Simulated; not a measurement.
# Timings for GeI2: PBE, CCSD(T) and more

GeI2 has 3 atoms, and is taken here as neutral and with spin multiplicity 1. A run at the CCSD(T)/def2-TZVPP level (148 basis functions) needed 6.5 s, on 4 threads of an Arm Neoverse V2, building on an earlier run. Every run below took under ten seconds.

Neighbour distances: Ge–I 2.58 Å. Single points, run with an electronic-structure code. Settings: no search from other starts. Hardware for each run: 4 threads of an Arm Neoverse V2.

| Method | Basis | Energy (hartree) | Correlation energy (hartree) | HOMO–LUMO gap (eV) | Dipole (D) | Wall time | Notes |
| --- | --- | --- | --- | --- | --- | --- | --- |
| PBE-D4 | def2-TZVP (148 functions) | −2672.17916 | – | 2.32 | 1.33 | 1.1 s | core potential; started from an earlier run; also forces |
| r²SCAN-D4 | def2-TZVP (148 functions) | −2672.72841 | – | 2.56 | – | 2.1 s | core potential; started from an earlier run |
| HF | STO-3G (72 functions) | −15753.20511 | – | 9.42 | – | 0.40 s |  |
| HSE06-D4 | def2-TZVP (148 functions) | −2672.27318 | – | 3.18 | – | 1.6 s | core potential; started from an earlier run |
| PBE0-D4 | def2-TZVP (148 functions) | −2672.27500 | – | 3.92 | – | 1.6 s | core potential; started from an earlier run |
| ωB97X-V | def2-TZVP (148 functions) | −2672.27867 | – | 7.84 | – | 3.9 s | core potential; started from an earlier run |
| PBE-QIDH | def2-TZVP (148 functions) | −2671.62832 | – | – | – | 2.9 s | 17 frozen orbitals; core potential; started from an earlier run |
| MP2 | def2-TZVP (148 functions) | −2669.98547 | −1.21246 | – | – | 1.4 s | 17 frozen orbitals; core potential; started from an earlier run |
| RPA@PBE | def2-TZVP (148 functions) | −2670.28090 | −1.55750 | – | – | 2.5 s | 17 frozen orbitals; core potential; started from an earlier run |
| CCSD(T) | def2-TZVPP (148 functions) | −2669.95719 | −1.18418 | – | – | 6.5 s | 17 frozen orbitals; core potential; started from an earlier run |

No ratio to PBE-D4/def2-TZVP is drawn for the higher levels, since the runs differ in settings.

The CCSD(T)/def2-TZVPP run was launched with `dft run in.yaml --threads 4 --pin off --events-out ev --progress --plain --max-ram 3916MiB`.

Times are wall-clock times, each measured once on a shared host, where other jobs can slow it. The program was a development build of December 2026, and later builds may differ in speed. Results belong to these settings; their convergence is not shown here.
